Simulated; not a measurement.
# Timings for Pb2Te2: PBE, CCSD(T) and more

Pb2Te2 has 4 atoms, and is taken here with a charge of −1 and with spin multiplicity 4, which need not be its ground state. A run at the CCSD(T)/def2-SVPD level (134 basis functions) finished in 44 s, on 4 threads of an Arm Neoverse V1, building on an earlier run.

Neighbour distances: Pb–Te 3.01 Å, Te–Te 3.44 Å. Single points, run with an electronic-structure code. Settings: unrestricted; no search from other starts; core potential; started from an earlier run. Each run used 4 threads of an Arm Neoverse V1.

| Method | Basis | Energy (hartree) | Correlation energy (hartree) | Wall time | Notes |
| --- | --- | --- | --- | --- | --- |
| PBE-D4 | def2-TZVPD (230 functions) | −922.06274 | – | 7.5 s |  |
| B97M-V | def2-TZVPD (230 functions) | −921.95502 | – | 30 s |  |
| r²SCAN-D4 | def2-TZVPD (230 functions) | −922.39426 | – | 18 s |  |
| BHLYP-D4 | def2-TZVPD (230 functions) | −921.65369 | – | 20 s |  |
| PBE0-D4 | def2-TZVPD (230 functions) | −922.02920 | – | 16 s |  |
| MP2 | def2-TZVPD (230 functions) | −919.57070 | −1.71009 | 16 s | 16 frozen orbitals |
| CCSD(T) | def2-SVPD (134 functions) | −918.30979 | −0.47298 | 44 s | 16 frozen orbitals |

No ratio to PBE-D4/def2-TZVPD is drawn for the higher levels, because of different settings or a start from an earlier run. The highest filled level lies above zero in at least one run, where the extra charge is then held only by the finite basis.

The CCSD(T)/def2-SVPD run was launched with `dft run in.yaml --threads 4 --pin off --events-out ev --progress --plain --max-ram 4787MiB`.

Each time is the wall time of a single run on a host shared with other jobs, which makes it rough. The times of the program are those of a development build of December 2026. Results belong to these settings; their convergence is not shown here.
